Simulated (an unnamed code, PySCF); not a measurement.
# How long does MP2 take for C7H3N?

C7H3N (SMILES C=CC#CC#CC#N) has 11 atoms, and is taken here as neutral and with spin multiplicity 1. A run at the MP2/def2-TZVPP level (290 basis functions) finished in 14 s in the unnamed code, on 2 threads of an Arm Neoverse V1.

Neighbour distances: C–N 1.16 Å, C–C 1.21 to 1.41 Å, C–H 1.08 to 1.09 Å. NMR calculations, computed with PySCF 2.14.0 (with in-house routines). Settings: pcSseg-2 (330 functions); density fitting. Hardware for each run: 1 thread of an Arm Neoverse V1.

| Method | Mean C shielding (ppm) | Mean H shielding (ppm) | HOMO–LUMO gap (eV) | Notes |
| --- | --- | --- | --- | --- |
| KT3 | 94.9 | 25.49 | 3.10 |  |
| B97-2 | 88.6 | 25.34 | 4.53 |  |
| PBE0 | 86.6 | 25.17 | 4.79 | also field gradients and a triplet excitation |
| ωB97X-D | 86.5 | 25.31 | 8.06 |  |

With matching settings and hardware, ωB97X-D took about as long as KT3. No ratio to KT3 is drawn for PBE0, since the runs differ in settings.

Another geometry was used too. Neighbour distances: C–N 1.16 Å, C–C 1.22 to 1.41 Å, C–H 1.09 to 1.10 Å. Single points, run with the unnamed code. Hardware for each run: 2 threads of an Arm Neoverse V1.

| Method | Basis | Energy (hartree) | Correlation energy (hartree) | Wall time | Notes |
| --- | --- | --- | --- | --- | --- |
| MP2 | def2-TZVPP (290 functions) | −322.47506 | −1.24649 | 14 s | 8 frozen orbitals |
| CCSD(T) | def2-SVP (127 functions) | −321.98178 | −1.11413 | 40 s | 8 frozen orbitals |

No ratio is drawn from the two times, since the runs differ in settings.

Another geometry was used too. Neighbour distances: C–N 1.15 Å, C–C 1.22 to 1.40 Å, C–H 1.08 Å. Single point, run with the unnamed code. Settings: def2-SVP (127 functions); no search from other starts. r²SCAN-D4 took 2.5 s on 2 threads of an Arm Neoverse V1. Result: energy −322.70548 hartree.

The MP2/def2-TZVPP run was launched with `dft run input.yaml --threads 2 --pin off --max-ram 4350MiB --events-out events.jsonl --progress --plain --runs-dir runs`.

Each time is the wall time of a single run on a host shared with other jobs, which makes it rough. The times of the unnamed code are those of a development build of December 2026. Unless noted, its times include a search for a lower state from other starts. The results hold for the settings shown, and need not be converged.
